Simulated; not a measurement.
What PBE and CCSDT(Q) cost for CHAlN

CHAlN has 4 atoms, and is taken here as neutral and with spin multiplicity 2. A run at the CCSDT(Q)/cc-pVTZ level (108 basis functions) took 62 s, on one NVIDIA H100 GPU and 2 threads of an AMD EPYC 7R13 (Zen 3). Every run below took under five minutes.

Neighbour distances: Al–N 1.82 Å, C–N 1.19 Å, Al–H 1.59 Å. Single points, run with an electronic-structure code.

Method         Basis                       Energy (hartree)  Correlation energy (hartree)  Wall time  Hardware                                            Notes
PBE            cc-pVTZ (108 functions)     −335.61638        –                             10 s       1 × NVIDIA H100 + 2 threads, AMD EPYC 7R13 (Zen 3)  unrestricted
B97M-V         cc-pVTZ (108 functions)     −335.80645        –                             14 s       1 × NVIDIA H100 + 2 threads, AMD EPYC 7R13 (Zen 3)  unrestricted
r²SCAN         cc-pVTZ (108 functions)     −335.78940        –                             6.5 s      1 × NVIDIA H100 + 2 threads, AMD EPYC 7R13 (Zen 3)  unrestricted
HF             cc-pVTZ (108 functions)     −334.83793        –                             1.7 s      1 thread, AMD EPYC 7R13 (Zen 3)                     unrestricted
B3LYP          cc-pVTZ (108 functions)     −335.89506        –                             9.5 s      1 × NVIDIA H100 + 2 threads, AMD EPYC 7R13 (Zen 3)  unrestricted
PBE0           cc-pVTZ (108 functions)     −335.64031        –                             8.5 s      1 × NVIDIA H100 + 2 threads, AMD EPYC 7R13 (Zen 3)  unrestricted
ωB97M-V        cc-pVTZ (108 functions)     −335.82774        –                             10 s       1 × NVIDIA H100 + 2 threads, AMD EPYC 7R13 (Zen 3)  unrestricted
B2PLYP         cc-pVTZ (108 functions)     −335.68606        –                             13 s       1 × NVIDIA H100 + 2 threads, AMD EPYC 7R13 (Zen 3)  7 frozen orbitals; unrestricted
MP2            cc-pVDZ (51 functions)      −335.54241        −0.30739                      3.0 s      1 thread, Arm Neoverse V1                           7 frozen orbitals; restricted open-shell; scalar-relativistic; also forces
RPA@PBE        cc-pVTZ (108 functions)     −335.44060        −0.63449                      24 s       1 × NVIDIA H100 + 2 threads, AMD EPYC 7R13 (Zen 3)  7 frozen orbitals; unrestricted
MRCISD+Q(9,9)  cc-pVDZ (51 functions)      −335.13960        –                             18 s       1 thread, Arm Neoverse V1                           frozen core; restricted open-shell
CCSD(T)        cc-pVTZ (108 functions)     −335.24842        −0.41048                      11 s       1 × NVIDIA H100 + 2 threads, AMD EPYC 7R13 (Zen 3)  7 frozen orbitals; unrestricted
CCSD(T)        def2-QZVPP (214 functions)  −335.28220        −0.43258                      38 s       4 threads, Arm Neoverse V1                          7 frozen orbitals; unrestricted
CCSDT(Q)       cc-pVTZ (108 functions)     −335.25018        −0.41224                      62 s       1 × NVIDIA H100 + 2 threads, AMD EPYC 7R13 (Zen 3)  7 frozen orbitals; unrestricted

No ratio to PBE/cc-pVTZ is drawn for the higher levels, because of different hardware or settings or searches for a lower state. CCSDT(Q)/cc-pVTZ lies 1.76 millihartree below CCSD(T)/cc-pVTZ.

The CCSDT(Q)/cc-pVTZ run was launched with:
    dft run in.yaml --threads 2 --pin off --events-out ev --progress --plain --max-ram 24576MiB --backend cuda --devices 0, --max-vram 18GiB

Each time is the wall time of a single run on a shared host, where other jobs can slow it. Other jobs may have used the GPU too. The program was a development build of December 2026, and later builds may differ in speed. Unless noted, its times include a search for a lower state from other starts. Results belong to these settings; their convergence is not shown here.
